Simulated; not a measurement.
CH4BIMg: results and run times by method

CH4BIMg has 8 atoms, and is taken here as neutral and with spin multiplicity 1. A run at the CCSD(T)/def2-SVP level (92 basis functions) finished in 46 s, on 1 thread of an AMD EPYC (Zen 3). Every run below took under a minute.

Neighbour distances include: Mg–I 2.56 Å, Mg–C 2.16 Å, Mg–B 2.53 Å, B–C 1.49 Å. Single points, run with an electronic-structure code. Settings: core potential. Each one ran with 1 thread of an AMD EPYC (Zen 3).

Method   Basis                       Energy (hartree)  Correlation energy (hartree)  HOMO–LUMO gap (eV)  Dipole (D)  Wall time  Notes
PBE0     def2-TZVPD (204 functions)  −563.05654        –                             6.07                1.45        29 s       also forces
MP2      def2-TZVPP (200 functions)  −562.22013        −0.97450                      –                   –           24 s       7 frozen orbitals
CCSD(T)  def2-SVP (92 functions)     −561.53228        −0.43939                      –                   –           46 s       7 frozen orbitals

No ratio to PBE0/def2-TZVPD is drawn for MP2/def2-TZVPP or CCSD(T)/def2-SVP, since the runs differ in settings.

Another geometry was used too. Neighbour distances include: Mg–I 2.60 Å, Mg–C 2.15 Å, Mg–B 2.25 Å, B–C 1.49 Å. Single point, computed with an electronic-structure code. Settings: def2-SVP (92 functions); no search from other starts; core potential. r²SCAN-D4 took 6.9 s on 1 thread of an AMD EPYC (Zen 3). Result: energy −563.12238 hartree.

The CCSD(T)/def2-SVP run was launched with:
    dft run input.yaml --threads 1 --pin off --max-ram 2610MiB --events-out events.jsonl --progress --plain --runs-dir runs

Each time is the wall time of a single run on a shared host, where other jobs can slow it. The times of the program are those of a development build of December 2026. Unless noted, its times include a search for a lower state from other starts. Results belong to these settings; their convergence is not shown here.
